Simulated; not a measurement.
# YCuS2: results and run times by method

The system is a crystal of composition YCuS2. A run at the HSE06 level (4 atoms, 4×4×4 k mesh) finished in 56 s, on 2 threads of an Arm Neoverse N1.

Cell: 4 atoms, space group P4/mmm, edges of 3.830, 3.830 and 5.310 Å, angles of 90°, 19.47 Å³ per atom. Single points with forces and stress, run with an electronic-structure code. Settings: no spin polarisation.

| Method | Basis | k mesh | Gap (eV) | Pressure (GPa) | Wall time | Hardware | Notes |
| --- | --- | --- | --- | --- | --- | --- | --- |
| PBE | PAW, 420 eV | 4×4×4 | none | 0.4 | 1.8 s | 4 threads, Arm Neoverse N1 | also fields on a grid |
| r²SCAN | PAW, 500 eV | 6×6×6 | none | 0.0 | 15 s | 2 threads, Arm Neoverse N1 | also bands on a path |
| HSE06 | PAW, 420 eV | 4×4×4 | none | 0.1 | 56 s | 2 threads, Arm Neoverse N1 |  |

No ratio to PBE is drawn for r²SCAN or HSE06, since the runs differ in hardware and settings.

Starting cell: 4 atoms, space group P4/mmm, edges of 3.825, 3.825 and 5.342 Å, angles of 90°, 19.54 Å³ per atom. Relaxation of cell and atoms, computed with an electronic-structure code. Further output: fields on a grid. Settings: plane waves to 500 eV with PAW; a 6×6×4 k mesh; no spin polarisation. r²SCAN took 43 s on 2 threads of an Arm Neoverse N1. Result: relaxed volume 19.47 Å³/atom, no gap.

The HSE06 run was launched with `dft run input.yaml --threads 2 --pin off --max-ram 2211MiB --backend cpu --events-out ev --progress --plain --runs-dir out`.

Each time is the wall time of a single run on a shared host, where other jobs can slow it. The times of the program are those of a development build of December 2026. Results belong to these settings; their convergence is not shown here.
